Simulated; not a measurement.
What PBE0 and CCSD(T) cost for YClF2

YClF2 (SMILES [F][Y]([F])[Cl]) has 4 atoms, and is taken here as neutral and with spin multiplicity 3, which need not be its ground state. A run at the CCSD(T)/def2-TZVP level (139 basis functions) needed 3.1 min, on 2 threads of an Arm Neoverse V2. Every run below took under five minutes.

Neighbour distances: Y–Cl 2.47 Å, Y–F 1.98 Å. Single point, computed with an electronic-structure code. Settings: STO-3G (46 functions); restricted open-shell. RPA@HF (21 frozen orbitals) took 4.3 s on 4 threads of an Arm Neoverse V1. Result: energy −3948.37168 hartree, correlation energy −0.11126 hartree.

Another geometry was used too. Neighbour distances: Y–Cl 2.78 Å, Y–F 1.97 to 2.06 Å. Single point, computed with an electronic-structure code. Settings: def2-TZVP (139 functions); unrestricted; core potential. CCSD(T) (7 frozen orbitals) took 3.1 min on 2 threads of an Arm Neoverse V2. Result: energy −697.43014 hartree, correlation energy −0.95193 hartree.

Neighbour distances: Y–Cl 2.47 Å, Y–F 1.98 Å. Single point, computed with an electronic-structure code. Settings: def2-TZVPD (166 functions); unrestricted; core potential. PBE0 took 46 s on 2 threads of an Arm Neoverse V2. Result: energy −698.02244 hartree.

The CCSD(T)/def2-TZVP run was launched with:
    dft run input.yaml --threads 2 --pin off --max-ram 5220MiB --events-out events.jsonl --progress --plain --runs-dir runs

Times are wall-clock times, each measured once on a shared host, where other jobs can slow it. The program was a development build of December 2026, and later builds may differ in speed. Unless noted, its times include a search for a lower state from other starts. Results belong to these settings; their convergence is not shown here.
